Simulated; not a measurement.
# Timings for Al16BN14: PBE, HSE06 and more

The system is a supercell of composition Al16BN14. A run at the HSE06 level (31 atoms, 1×1×1 shifted k mesh) took 17 s, on 8 threads of an Intel Xeon 6975P-C (Granite Rapids), building on an earlier run. Every run below took under a minute.

Cell: 31 atoms, edges of 6.260, 6.260 and 10.035 Å, angles of 90°, 90° and 120°, 10.98 Å³ per atom. Single points with forces, run with an electronic-structure code. Settings: a 1×1×1 shifted k mesh; spin-polarised; total moment held. Each one ran with 8 threads of an Intel Xeon 6975P-C (Granite Rapids).
- PBE (plane waves to 550 eV with PAW (an earlier set)): 3.0 s; gap 0.89 eV, largest force 0.022 eV/Å, net moment 1.00 μB
- r²SCAN (plane waves to 500 eV with PAW (an earlier set)): 4.0 s; gap 1.42 eV, largest force 0.245 eV/Å, net moment 1.00 μB
- HSE06 (plane waves to 420 eV with PAW (an earlier set); started from an earlier run; also populations, field gradients and analysis of states): 17 s; gap 1.99 eV, largest force 0.300 eV/Å, net moment 1.00 μB

No ratio to PBE is drawn for r²SCAN or HSE06, since the runs differ in settings. At one k point in this cell, the results of HSE06 may be off.

The HSE06 run was launched with `dft run input.yaml --threads 8 --pin off --max-ram 19783MiB --backend cpu --events-out ev --progress --plain --runs-dir out`.

Each time is the wall time of a single run on a host shared with other jobs, which makes it rough. The times of the program are those of a development build of December 2026. With spin, its times can include a search for a lower state. Gaps lie between the cell's highest filled and lowest empty level on the k mesh. The 1×1×1 mesh is coarse, and a denser one would cost more. The results hold for the settings shown, and need not be converged.
